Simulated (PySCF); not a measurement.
# What HF and PBE0 cost for C3H4SSe

C3H4SSe (SMILES C[Se]C=C=S) has 9 atoms, and is taken here as neutral and with spin multiplicity 1. A run at the PBE0/def2-SVP level (112 basis functions) finished in 43 s in PySCF, on 1 thread of an Intel Xeon Platinum 8488C (Sapphire Rapids).

Neighbour distances: C–Se 1.94 to 1.96 Å, C–S 1.56 Å, C–C 1.29 Å, C–H 1.08 to 1.09 Å. Single points with forces, run with PySCF 2.14.0. Hardware for each run: 1 thread of an Intel Xeon Platinum 8488C (Sapphire Rapids).
- HF (def2-SVP, 112 functions): 14 s; energy −2912.73224 hartree, HOMO–LUMO gap 10.35 eV, dipole 1.85 D
- B3LYP (6-31G*, 107 functions; Cartesian functions): 44 s; energy −2916.16007 hartree, HOMO–LUMO gap 3.78 eV, dipole 1.84 D
- PBE0 (def2-SVP, 112 functions): 43 s; energy −2915.34604 hartree, HOMO–LUMO gap 4.14 eV, dipole 1.59 D

With matching settings and hardware, PBE0/def2-SVP took about 3.2 times as long as HF/def2-SVP. No ratio to HF/def2-SVP is drawn for B3LYP/6-31G*, since the runs differ in settings.

The PBE0/def2-SVP run was launched with `OMP_NUM_THREADS=1 python input.py`.

Each time is the wall time of a single run on a shared host, where other jobs can slow it. Results belong to these settings; their convergence is not shown here.
